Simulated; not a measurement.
# How long does CCSD(T) take for C4H2ClN3?

C4H2ClN3 (SMILES N#Cc1cc(Cl)n[nH]1) has 10 atoms, and is taken here as neutral and with spin multiplicity 1. A run at the CCSD(T)/def2-SVP level (126 basis functions) took 39 s, on 2 threads of an Arm Neoverse V1.

Neighbour distances include: C–Cl 1.72 Å, N–N 1.33 Å, C–N 1.16 to 1.37 Å, C–C 1.39 to 1.42 Å. Single points, computed with an electronic-structure code. Each one ran with 2 threads of an Arm Neoverse V1.
- MP2 (def2-TZVPP, 287 functions; 12 frozen orbitals): 15 s; energy −776.95507 hartree, correlation energy −1.39372 hartree
- CCSD(T) (def2-SVP, 126 functions; 12 frozen orbitals): 39 s; energy −776.23958 hartree, correlation energy −1.19914 hartree

No cost ratio is given, since the runs differ in settings.

Another geometry was used too. Neighbour distances include: C–Cl 1.70 Å, N–N 1.32 Å, C–N 1.15 to 1.36 Å, C–C 1.39 to 1.40 Å. Single point, computed with an electronic-structure code. Settings: def2-SVP (126 functions); no search from other starts. r²SCAN-D4 took 3.6 s on 2 threads of an Arm Neoverse V1. Result: energy −777.45688 hartree, HOMO–LUMO gap 4.56 eV.

The CCSD(T)/def2-SVP run was launched with `dft run input.yaml --threads 2 --pin off --max-ram 5220MiB --events-out events.jsonl --progress --plain --runs-dir runs`.

Each time is the wall time of a single run on a shared host, where other jobs can slow it. The times of the program are those of a development build of December 2026. Unless noted, its times include a search for a lower state from other starts. Results belong to these settings; their convergence is not shown here.
